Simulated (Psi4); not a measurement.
# InH2OCl at 2 levels of theory: results, times and hardware

InH2OCl (SMILES [OH][InH][Cl]) has 5 atoms, and is taken here as neutral and with spin multiplicity 3, which need not be its ground state. A run at the MP2/def2-SVPD level (98 basis functions) took 11 s in Psi4, on 1 thread of an Intel Xeon Platinum 8259CL (Cascade Lake). Every run below took under a minute.

Neighbour distances: In–Cl 2.33 Å, In–O 1.97 Å, In–H 1.69 Å, O–H 0.96 Å. Single points, run with Psi4 1.11. Settings: def2-SVPD (98 functions); unrestricted; core potential. Hardware for each run: 1 thread of an Intel Xeon Platinum 8259CL (Cascade Lake).
- HF: 6.3 s; energy −724.36791 hartree, dipole 3.75 D
- MP2 (10 frozen orbitals): 11 s; energy −724.80747 hartree, correlation energy −0.43956 hartree

No ratio is drawn from the two times, since the runs differ in settings.

The MP2 run was launched with `psi4 -i input.dat -o output.dat -n 1`.

Times are wall-clock times, each measured once on a host shared with other jobs, which makes it rough. The results hold for the settings shown, and need not be converged.
